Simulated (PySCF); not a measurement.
How long does PBE0 take for C6H12Ge?

C6H12Ge (SMILES C=[C](C)[GeH]1[CH2]C[CH2]1) has 19 atoms, and is taken here as neutral and with spin multiplicity 1. An NMR calculation at the PBE0/pcSseg-1 level (203 basis functions) needed 41 s in PySCF, on 1 thread of an Arm Neoverse V2.

Neighbour distances: Ge–C 1.95 to 1.98 Å, C–C 1.34 to 1.55 Å, Ge–H 1.55 Å, C–H 1.09 to 1.10 Å. NMR calculations, computed with PySCF 2.14.0 (with in-house routines). Settings: pcSseg-1 (203 functions); density fitting. Hardware for each run: 1 thread of an Arm Neoverse V2.

Method  Mean C shielding (ppm)  Mean H shielding (ppm)  HOMO–LUMO gap (eV)  Wall time  Notes
PBE0    121.0                   28.52                   7.13                41 s       also field gradients and fields on a grid
WP04    107.1                   28.99                   6.18                30 s

No ratio is drawn from the two times, since the runs differ in settings.

Times are wall-clock times, each measured once on a shared host, where other jobs can slow it. The results hold for the settings shown, and need not be converged.
